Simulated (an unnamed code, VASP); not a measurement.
# How long does r²SCAN take for CaNiN2?

The system is a crystal of composition CaNiN2. A run at the r²SCAN level (8 atoms, 9×9×5 k mesh) finished in 2.5 min in the unnamed code, on 1 thread of an Arm Neoverse V1, building on an earlier run.

Cell: 8 atoms, space group Pmmn, edges of 3.814, 3.500 and 7.307 Å, angles of 90°, 12.19 Å³ per atom. Single point with forces and stress, run with VASP 6.6.1. Settings: plane waves to 520 eV with PAW (Ca_sv, N, Ni); a 5×5×3 k mesh; no spin polarisation; PBE. Result: no gap, pressure 0.0 GPa, largest force 0.958 eV/Å.

The forces show that the atoms are well away from equilibrium.

Another cell: 8 atoms, space group Pmmn, edges of 3.888, 3.569 and 7.450 Å, angles of 90°, 12.92 Å³ per atom. Single point with forces, stress, bands on a path, DOS, Bader charges, populations and fields on a grid, run with the unnamed code. Settings: plane waves to 500 eV with PAW; a 9×9×5 k mesh; no spin polarisation; started from an earlier run. r²SCAN took 2.5 min on 1 thread of an Arm Neoverse V1. Result: no gap, pressure −11.6 GPa, largest force 0.795 eV/Å.

The forces show that the atoms are well away from equilibrium.

The r²SCAN run was launched with `dft run input.yaml --threads 1 --pin off --max-ram 2560MiB --backend cpu --events-out ev --progress --plain --runs-dir out`.

Times are wall-clock times, each measured once on a shared host, where other jobs can slow it. The times of the unnamed code are those of a development build of December 2026. The results hold for the settings shown, and need not be converged.
